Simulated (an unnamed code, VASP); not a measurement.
MgPbO2: PBEsol and r²SCAN

The system is a crystal of composition MgPbO2. A relaxation of cell and atoms at the r²SCAN+rVV10 level (4 atoms, 8×8×8 k mesh) needed 68 min in VASP, with 1 MPI rank on an Intel Xeon.

Starting cell: 4 atoms, space group R-3m, edges of 5.984 Å, angles of 31.8°, 13.20 Å³ per atom. Relaxation of cell and atoms, computed with VASP 6.6.1. Settings: plane waves to 660 eV with PAW (Mg, O, Pb_d); an 8×8×8 k mesh; no spin polarisation. r²SCAN+rVV10 took 68 min with 1 MPI rank on an Intel Xeon. Result: relaxed volume 13.12 Å³/atom, gap 0.61 eV.

The time of r²SCAN+rVV10 includes a first relaxation with PBE, which took 15 min.

Starting cell: 4 atoms, space group R-3m, edges of 7.010 Å, angles of 28°, 16.72 Å³ per atom. Relaxation of cell and atoms, computed with the unnamed code. Settings: plane waves to 420 eV with PAW; an 8×8×8 k mesh; no spin polarisation; PBEsol. Result: relaxed volume 14.07 Å³/atom, no gap.

Each step of the r²SCAN+rVV10 run was launched with:
    mpirun -np 1 vasp_std > vasp.out

Each time is the wall time of a single run on a shared host, where other jobs can slow it. Gaps are read on the k mesh, which can miss the band edges. The results hold for the settings shown, and need not be converged.
